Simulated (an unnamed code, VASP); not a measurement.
BeSc2Te4 at 2 levels of theory: results, times and hardware

The system is a crystal of composition BeSc2Te4. A relaxation of cell and atoms at the r²SCAN+rVV10 level (7 atoms, 4×4×4 k mesh) took 90 s in the unnamed code, on 4 threads of an Arm Neoverse V1.

Starting cell: 7 atoms, space group P-42m, edges of 6.284, 6.284 and 6.290 Å, angles of 90°, 35.48 Å³ per atom. Relaxation of cell and atoms, computed with the unnamed code. Settings: plane waves to 500 eV with PAW; a 4×4×4 k mesh; no spin polarisation. r²SCAN+rVV10 took 90 s on 4 threads of an Arm Neoverse V1. Result: relaxed volume 35.83 Å³/atom, gap 1.99 eV.

Another cell: 7 atoms, edges of 6.285, 6.286 and 6.281 Å, angles of 89.9°, 90.1° and 90°, 35.45 Å³ per atom. Single point with forces, stress and fields on a grid, computed with VASP 6.6.1. Settings: plane waves to 600 eV with PAW (Be, Sc_sv, Te); a 4×4×4 k mesh; no spin polarisation; PBEsol with 1 MPI rank on an Intel Xeon. Result: gap 1.74 eV, pressure 0.1 GPa, largest force 0.033 eV/Å.

The r²SCAN+rVV10 run was launched with:
    dft run input.yaml --threads 4 --pin off --max-ram 4608MiB --backend cpu --events-out ev --progress --plain --runs-dir out

Each time is the wall time of a single run on a host shared with other jobs, which makes it rough. The times of the unnamed code are those of a development build of December 2026. Gaps are read on the k mesh, which can miss the band edges. Results belong to these settings; their convergence is not shown here.
